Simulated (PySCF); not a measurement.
# What PBE and B3LYP cost for C5H7F

C5H7F (SMILES C=C=C(C)CF) has 13 atoms, and is taken here as neutral and with spin multiplicity 1. An NMR calculation at the B3LYP/pcSseg-1 level (137 basis functions) finished in 12 s in PySCF, on 1 thread of an Arm Neoverse V1. Every run below took under a minute.

Neighbour distances: C–F 1.38 Å, C–C 1.31 to 1.50 Å, C–H 1.10 to 1.11 Å. NMR calculations, computed with PySCF 2.14.0 (with in-house routines). Settings: pcSseg-1 (137 functions); density fitting. Each run used 1 thread of an Arm Neoverse V1.

| Method | Mean C shielding (ppm) | Mean H shielding (ppm) | HOMO–LUMO gap (eV) | Wall time |
| --- | --- | --- | --- | --- |
| BP86 | 79.2 | 27.63 | 5.42 | 17 s |
| PBE | 79.6 | 27.56 | 5.40 | 16 s |
| B3LYP | 77.2 | 27.78 | 7.13 | 12 s |
| CAM-B3LYP | 79.6 | 27.74 | 10.03 | 20 s |
| PBE0 | 83.3 | 27.65 | 7.57 | 16 s |

At the same numerical settings on the same kind of machine, PBE0 took about as long as PBE.

Times are wall-clock times, each measured once on a host shared with other jobs, which makes it rough. The results hold for the settings shown, and need not be converged.
